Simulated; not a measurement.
# How long does r²SCAN take for AlSi2SbH?

AlSi2SbH has 5 atoms, and is taken here with a charge of +1 and with spin multiplicity 1. A run at the r²SCAN-D4/def2-SVP level (85 basis functions) finished in 1.3 s, on 1 thread of an Intel Xeon 6975P-C (Granite Rapids). Every run below took under ten seconds.

Neighbour distances: Si–Sb 2.51 Å, Al–Sb 2.81 Å, Al–Si 2.40 to 2.46 Å, Si–H 1.60 Å. Single points, computed with an electronic-structure code. Each one ran with 1 thread of an Intel Xeon 6975P-C (Granite Rapids).

| Method | Basis | Energy (hartree) | HOMO–LUMO gap (eV) | Wall time | Notes |
| --- | --- | --- | --- | --- | --- |
| r²SCAN-D4 | def2-SVP (85 functions) | −1061.67056 | 1.14 | 1.3 s | no search from other starts; core potential |
| HF | STO-3G (55 functions) | −7061.89803 | – | 1.4 s |  |

No cost ratio is given, since the runs differ in settings.

The r²SCAN-D4/def2-SVP run was launched with `dft run input.yaml --threads 1 --pin off --max-ram 2610MiB --events-out events.jsonl --progress --plain --runs-dir runs`.

Times are wall-clock times, each measured once on a host shared with other jobs, which makes it rough. The program was a development build of December 2026, and later builds may differ in speed. Unless noted, its times include a search for a lower state from other starts. Results belong to these settings; their convergence is not shown here.
